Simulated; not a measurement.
# What PBE and r²SCAN cost for Cu17CdP6

The system is a supercell of composition Cu17CdP6 with a charge of +1 per cell. A run at the r²SCAN level (24 atoms, 3×3×3 k mesh) finished in 5.1 min, on 1 thread of an Arm Neoverse V1.

Starting cell: 24 atoms, edges of 6.999, 6.999 and 7.136 Å, angles of 90°, 90° and 120°, 12.61 Å³ per atom. Relaxation of the atoms, computed with an electronic-structure code. Further output: populations, fields on a grid and field gradients. Settings: plane waves to 420 eV with PAW; a 3×3×3 k mesh; no spin polarisation. PBE took 11 min on 1 thread of an Arm Neoverse V1. Result: no gap.

Cell: 24 atoms, edges of 6.999, 6.999 and 7.136 Å, angles of 90°, 90° and 120°, 12.61 Å³ per atom. Its atoms' positions may differ from those above. Single point with forces, stress, populations and field gradients, computed with an electronic-structure code. Settings: plane waves to 500 eV with PAW; a 3×3×3 k mesh; no spin polarisation. r²SCAN took 5.1 min on 1 thread of an Arm Neoverse V1. Result: no gap, largest force 0.101 eV/Å.

The r²SCAN run was launched with `dft run input.yaml --threads 1 --pin off --max-ram 3072MiB --backend cpu --events-out ev --progress --plain --runs-dir out`.

Times are wall-clock times, each measured once on a host shared with other jobs, which makes it rough. The program was a development build of December 2026, and later builds may differ in speed. The results hold for the settings shown, and need not be converged.
